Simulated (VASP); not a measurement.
The cost of calculations on Si6H

The system is a slab of composition Si6H. A run at the r²SCAN level (7 atoms, 9×9×1 k mesh) needed 5.8 min in VASP, with 1 MPI rank on an Intel Xeon Platinum 8488C (Sapphire Rapids). Every run below took under ten minutes.

Starting cell: 7 atoms, edges of 3.867, 3.867 and 24.359 Å, angles of 90°, 90° and 120°. Relaxation of the atoms, computed with VASP 6.6.1. Settings: plane waves to 520 eV with PAW (H, Si); a 10×10×1 k mesh; no spin polarisation. PBE took 3.8 min with 2 MPI ranks on an AMD EPYC 9R45 (Zen 5). Result: no gap.

Another structure of this composition: 7 atoms, edges of 3.850, 3.850 and 25.562 Å, angles of 90°, 90° and 120°. Single point with forces and stress, run with VASP 6.6.1. Settings: plane waves to 440 eV with PAW (H, Si); a 9×9×1 k mesh; no spin polarisation. r²SCAN took 5.8 min with 1 MPI rank on an Intel Xeon Platinum 8488C (Sapphire Rapids). Result: no gap, largest force 0.274 eV/Å.

The time of r²SCAN includes a first step with PBE, which took 82 s.

Each step of the r²SCAN run was launched with:
    mpirun -np 1 vasp_std > vasp.out

Times are wall-clock times, each measured once on a host shared with other jobs, which makes it rough. The results hold for the settings shown, and need not be converged.
